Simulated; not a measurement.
The cost of calculations on LiO

The system is a crystal of composition LiO. A relaxation of cell and atoms at the r²SCAN+rVV10 level (4 atoms, 12×12×12 k mesh) finished in 30 s, on 2 threads of an Intel Xeon 6975P-C (Granite Rapids). Every run below took under a minute.

Starting cell: 4 atoms, space group I4/mmm, edges of 4.359 Å, angles of 141.7°, 141.7° and 55.3°, 7.89 Å³ per atom. Relaxation of cell and atoms, computed with an electronic-structure code. Further output: fields on a grid. Settings: plane waves to 500 eV with PAW; a 12×12×12 k mesh; no spin polarisation. r²SCAN+rVV10 took 30 s on 2 threads of an Intel Xeon 6975P-C (Granite Rapids). Result: relaxed volume 7.78 Å³/atom, gap 1.73 eV.

Starting cell: 4 atoms, space group I4/mmm, edges of 4.592 Å, angles of 145.1°, 145.1° and 50.2°, 7.89 Å³ per atom. Relaxation of cell and atoms, run with an electronic-structure code. Settings: plane waves to 420 eV with PAW; a 10×10×10 k mesh; no spin polarisation. PBEsol took 14 s on 2 threads of an Intel Xeon 6975P-C (Granite Rapids). Result: relaxed volume 7.89 Å³/atom, gap 1.14 eV.

The r²SCAN+rVV10 run was launched with:
    dft run input.yaml --threads 2 --pin off --max-ram 2211MiB --backend cpu --events-out ev --progress --plain --runs-dir out

Times are wall-clock times, each measured once on a shared host, where other jobs can slow it. The program was a development build of December 2026, and later builds may differ in speed. Gaps are read on the k mesh, which can miss the band edges. The results hold for the settings shown, and need not be converged.
